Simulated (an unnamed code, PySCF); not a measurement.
# How long does full CI take for Na2?

Na2 has 2 atoms, and is taken here as neutral and with spin multiplicity 3, which need not be its ground state. A run at the full CI/aug-cc-pVTZ level (100 basis functions) finished in 9.5 s in the unnamed code, on 1 thread of an Arm Neoverse V2.

Neighbour distances: Na–Na 3.54 Å. Single points, run with the unnamed code. Each run used 1 thread of an Arm Neoverse V2.

| Method | Basis | Energy (hartree) | Correlation energy (hartree) | Wall time | Notes |
| --- | --- | --- | --- | --- | --- |
| PBE | aug-cc-pVTZ (100 functions) | −324.33008 | – | 8.5 s | unrestricted |
| B97M-V | aug-cc-pVTZ (100 functions) | −324.48114 | – | 48 s | unrestricted |
| r²SCAN | aug-cc-pVTZ (100 functions) | −324.49991 | – | 22 s | unrestricted; also forces |
| HF | aug-cc-pVTZ (100 functions) | −323.70809 | – | 1.8 s | unrestricted |
| B3LYP | aug-cc-pVTZ (100 functions) | −324.58913 | – | 5.5 s | unrestricted |
| HSE06 | aug-cc-pVTZ (100 functions) | −324.34943 | – | 10 s | unrestricted |
| PBE0 | aug-cc-pVTZ (100 functions) | −324.35911 | – | 6.0 s | unrestricted; also forces |
| B2PLYP | aug-cc-pVTZ (100 functions) | −324.32059 | – | 13 s | 10 frozen orbitals; unrestricted |
| RPA@PBE | aug-cc-pVTZ (100 functions) | −323.73962 | −0.04016 | 14 s | 10 frozen orbitals; unrestricted |
| CCSD(T) | aug-cc-pVTZ (100 functions) | −323.71160 | −0.00350 | 33 s | 10 frozen orbitals; unrestricted; also forces |
| CCSDT | def2-mTZVP (28 functions) | −323.69728 | −0.00268 | 1.2 s | 10 frozen orbitals; unrestricted; also forces |
| full CI | aug-cc-pVTZ (100 functions) | −323.71152 | – | 9.5 s | 10 frozen orbitals; restricted open-shell |

No ratio to PBE/aug-cc-pVTZ is drawn for the higher levels, because of different settings or searches for a lower state.

Another geometry was used too. Neighbour distances: Na–Na 2.74 Å. Single points, run with PySCF 2.14.0. Settings: def2-TZVPPD (70 functions); unrestricted. Hardware for each run: 1 thread of an AMD EPYC 9R45 (Zen 5).

| Method | Energy (hartree) | Correlation energy (hartree) | Notes |
| --- | --- | --- | --- |
| PBE | −324.30176 | – |  |
| r²SCAN | −324.47028 | – |  |
| PBE0 | −324.33015 | – |  |
| B2PLYP | −324.39121 | – | 2 frozen orbitals |
| CCSD(T) | −324.02421 | −0.34859 | 2 frozen orbitals |

The full CI/aug-cc-pVTZ run was launched with `dft run in.yaml --threads 1 --pin off --events-out ev --progress --plain --max-ram 2393MiB`.

Each time is the wall time of a single run on a shared host, where other jobs can slow it. The times of the unnamed code are those of a development build of December 2026. Unless noted, its times include a search for a lower state from other starts. The results hold for the settings shown, and need not be converged.
